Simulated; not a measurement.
# LiGeNH3F at 2 levels of theory: results, times and hardware

LiGeNH3F has 7 atoms, and is taken here as neutral and with spin multiplicity 3, which need not be its ground state. A run at the PBE0/def2-TZVPD level (175 basis functions) finished in 11 s, on 2 threads of an Arm Neoverse V2. Every run below took under a minute.

Neighbour distances include: Ge–F 2.01 Å, Ge–N 2.04 Å, Li–Ge 2.71 Å, Li–F 1.71 Å. Single point, run with an electronic-structure code. Settings: def2-TZVPD (175 functions); unrestricted. PBE0 took 11 s on 2 threads of an Arm Neoverse V2. Result: energy −2240.53275 hartree.

Another geometry was used too. Neighbour distances include: Ge–F 2.21 Å, Ge–N 1.97 Å, Li–Ge 2.68 Å, Li–F 1.64 Å. Single point, run with an electronic-structure code. Settings: def2-SVP (84 functions); unrestricted; no search from other starts. r²SCAN-D4 took 2.6 s on 2 threads of an Arm Neoverse V2. Result: energy −2240.42857 hartree.

The PBE0/def2-TZVPD run was launched with `dft run input.yaml --threads 2 --pin off --max-ram 4350MiB --events-out events.jsonl --progress --plain --runs-dir runs`.

Times are wall-clock times, each measured once on a shared host, where other jobs can slow it. The times of the program are those of a development build of December 2026. Unless noted, its times include a search for a lower state from other starts. The results hold for the settings shown, and need not be converged.
